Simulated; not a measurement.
# Timings for CH2AlBGa: r²SCAN, CCSD(T) and more

CH2AlBGa has 6 atoms, and is taken here as neutral and with spin multiplicity 2. A run at the CCSD(T)/def2-SVP level (88 basis functions) took 14 s, on 2 threads of an Intel Xeon at 2.7 GHz.

Neighbour distances include: Ga–C 2.09 Å, Al–C 2.42 Å, Al–B 2.18 Å, B–C 1.43 Å. Single points, run with an electronic-structure code. Settings: unrestricted. Hardware for each run: 2 threads of an Intel Xeon at 2.7 GHz.

| Method | Basis | Energy (hartree) | Correlation energy (hartree) | Wall time | Notes |
| --- | --- | --- | --- | --- | --- |
| MP2 | def2-TZVPP (180 functions) | −2229.34686 | −0.51760 | 16 s | 16 frozen orbitals |
| CCSD(T) | def2-SVP (88 functions) | −2228.92938 | −0.50434 | 14 s | 16 frozen orbitals |

No ratio is drawn from the two times, since the runs differ in settings. ⟨S²⟩ of the unrestricted determinant reaches 0.91, against 0.75 for a pure spin state.

Another geometry was used too. Neighbour distances include: Ga–C 2.08 Å, Al–C 2.44 Å, Al–B 2.04 Å, B–C 1.46 Å. Single point, computed with an electronic-structure code. Settings: def2-SVP (88 functions); unrestricted; no search from other starts. r²SCAN-D4 took 2.8 s on 2 threads of an Intel Xeon at 2.7 GHz. Result: energy −2230.90602 hartree.

The CCSD(T)/def2-SVP run was launched with `dft run input.yaml --threads 2 --pin off --max-ram 4350MiB --events-out events.jsonl --progress --plain --runs-dir runs`.

Times are wall-clock times, each measured once on a shared host, where other jobs can slow it. The times of the program are those of a development build of December 2026. Unless noted, its times include a search for a lower state from other starts. The results hold for the settings shown, and need not be converged.
